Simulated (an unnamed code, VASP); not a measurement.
# LiBNH7 at 2 levels of theory: results, times and hardware

The system is a periodic cell of composition LiBNH7. A run at the r²SCAN level (40 atoms, 6×7×3 k mesh) took 3.4 min in the unnamed code, on 1 thread of an Arm Neoverse V1.

Cell: 40 atoms, space group Pnma, edges of 5.998, 4.511 and 14.706 Å, angles of 90°, 9.95 Å³ per atom. Single points with forces, stress, populations and field gradients, computed with the unnamed code. Settings: a 6×7×3 k mesh; no spin polarisation. Hardware for each run: 1 thread of an Arm Neoverse V1.

| Method | Basis | Gap (eV) | Pressure (GPa) | Largest force (eV/Å) | Wall time |
| --- | --- | --- | --- | --- | --- |
| PBE | PAW, 420 eV | 5.64 | −0.4 | 0.182 | 1.7 min |
| r²SCAN | PAW, 500 eV | 6.15 | −1.7 | 0.396 | 3.4 min |

No ratio is drawn from the two times, since the runs differ in settings.

The cell is the same as above. Single point with forces, stress and field gradients, run with VASP 6.6.1. Settings: plane waves to 720 eV with PAW (B, H, Li_sv, N); a 6×7×3 k mesh; no spin polarisation. Result: gap 6.16 eV, pressure −1.6 GPa, largest force 0.307 eV/Å.

The r²SCAN (unnamed code) run was launched with `dft run input.yaml --threads 1 --pin off --max-ram 2560MiB --backend cpu --events-out ev --progress --plain --runs-dir out`.

Each time is the wall time of a single run on a shared host, where other jobs can slow it. The times of the unnamed code are those of a development build of December 2026. Gaps are read on the k mesh, which can miss the band edges. Results belong to these settings; their convergence is not shown here.
